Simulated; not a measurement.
The cost of calculations on SiBr2F

SiBr2F (SMILES F[Si](Br)Br) has 4 atoms, and is taken here as neutral and with spin multiplicity 4, which need not be its ground state. A run at the B3LYP-D3(BJ)-ATM/pcseg-2 level (150 basis functions) took 4.1 s, on 4 threads of an Arm Neoverse V1. Every run below took under a minute.

Neighbour distances: Si–Br 2.21 Å, Si–F 1.59 Å. Single points with forces, computed with an electronic-structure code. Settings: unrestricted. Each one ran with 4 threads of an Arm Neoverse V1.

Method            Basis                         Energy (hartree)  Dipole (D)  Wall time  Notes
B97M-V            x2c-TZVPPall (169 functions)  −5601.22535       1.35        17 s
B3LYP-D3(BJ)-ATM  pcseg-2 (150 functions)       −5537.75726       1.33        4.1 s      no search from other starts

No ratio is drawn from the two times, since the runs differ in settings.

The B3LYP-D3(BJ)-ATM/pcseg-2 run was launched with:
    dft run in.yaml --threads 4 --pin off --events-out ev --progress --plain --max-ram 10444MiB

Times are wall-clock times, each measured once on a host shared with other jobs, which makes it rough. The times of the program are those of a development build of December 2026. Unless noted, its times include a search for a lower state from other starts. The results hold for the settings shown, and need not be converged.
